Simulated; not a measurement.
# What PBE and HSE06 cost for ZnO

The system is a periodic cell of composition ZnO. A run at the HSE06 level (8 atoms, 4×3×3 k mesh) finished in 9.6 s, on 4 threads of an Intel Xeon 6975P-C (Granite Rapids). Every run below took under a minute.

Cell: 8 atoms, edges of 3.250, 5.210 and 5.576 Å, angles of 90°, 11.80 Å³ per atom. Single points, run with an electronic-structure code. Settings: plane waves to 420 eV with PAW; a 4×3×3 k mesh; no spin polarisation. Each one ran with 4 threads of an Intel Xeon 6975P-C (Granite Rapids).
- PBE (also fields on a grid): 1.1 s; gap 0.80 eV
- HSE06: 9.6 s; gap 2.53 eV
- PBE0: 11 s; gap 3.22 eV

No ratio to PBE is drawn for HSE06 or PBE0, since the runs differ in settings. From PBE to HSE06 the gap goes from 0.80 to 2.53 eV.

The HSE06 run was launched with `dft run input.yaml --threads 4 --pin off --max-ram 11264MiB --backend cpu --events-out ev --progress --plain --runs-dir out`.

Each time is the wall time of a single run on a host shared with other jobs, which makes it rough. The times of the program are those of a development build of December 2026. Gaps are read on the k mesh, which can miss the band edges. Results belong to these settings; their convergence is not shown here.
